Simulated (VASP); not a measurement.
# How long does r²SCAN take for Re8?

The system is an interface cell of composition Re8. A run at the r²SCAN+rVV10 level (8 atoms, 23×23×6 k mesh) needed 38 min in VASP, with 2 MPI ranks on an Intel Xeon 6975P-C (Granite Rapids).

Cell: 8 atoms, edges of 2.776, 2.776 and 17.902 Å, angles of 90°, 90° and 120°. Single point with forces and stress, run with VASP 6.6.1. Settings: plane waves to 520 eV with PAW (Re); a 28×28×7 k mesh; no spin polarisation. PBE took 7.7 min with 4 MPI ranks on an Intel Xeon Platinum 8488C (Sapphire Rapids). Result: no gap.

Another structure of this composition: 8 atoms, edges of 2.758, 2.758 and 17.803 Å, angles of 90°, 90° and 120°. Single point with forces, stress and fields on a grid, computed with VASP 6.6.1. Settings: plane waves to 520 eV with PAW (Re); a 23×23×6 k mesh; no spin polarisation. r²SCAN+rVV10 took 38 min with 2 MPI ranks on an Intel Xeon 6975P-C (Granite Rapids). Result: no gap.

The r²SCAN+rVV10 run was launched with `mpirun -np 2 vasp_std > vasp.out`.

Each time is the wall time of a single run on a host shared with other jobs, which makes it rough. The results hold for the settings shown, and need not be converged.
